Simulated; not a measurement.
# How long does CCSD(T) take for B3P2?

B3P2 has 5 atoms, and is taken here with a charge of +1 and with spin multiplicity 1. A run at the CCSD(T)/def2-TZVPP level (177 basis functions) finished in 73 s, on 4 threads of an Arm Neoverse V1, building on an earlier run. Every run below took under five minutes.

Neighbour distances: B–P 1.78 to 1.90 Å, B–B 1.63 to 1.74 Å. Single points, computed with an electronic-structure code. Settings: no search from other starts. Hardware for each run: 4 threads of an Arm Neoverse V1.

| Method | Basis | Energy (hartree) | Correlation energy (hartree) | HOMO–LUMO gap (eV) | Wall time | Notes |
| --- | --- | --- | --- | --- | --- | --- |
| PBE-D4 | def2-TZVP (167 functions) | −756.46291 | – | – | 1.8 s | started from an earlier run |
| r²SCAN-D4 | def2-TZVP (167 functions) | −756.77878 | – | – | 8.0 s | started from an earlier run |
| PBE0-D4 | def2-TZVP (167 functions) | −756.51435 | – | 1.42 | 2.6 s |  |
| CCSD(T) | def2-TZVPP (177 functions) | −755.74815 | −0.61236 | – | 73 s | 13 frozen orbitals; started from an earlier run |

No ratio to PBE-D4/def2-TZVP is drawn for r²SCAN-D4/def2-TZVP, PBE0-D4/def2-TZVP or CCSD(T)/def2-TZVPP, because of different settings or a start from an earlier run.

The CCSD(T)/def2-TZVPP run was launched with `dft run in.yaml --threads 4 --pin off --events-out ev --progress --plain --max-ram 4787MiB`.

Times are wall-clock times, each measured once on a host shared with other jobs, which makes it rough. The times of the program are those of a development build of December 2026. Results belong to these settings; their convergence is not shown here.
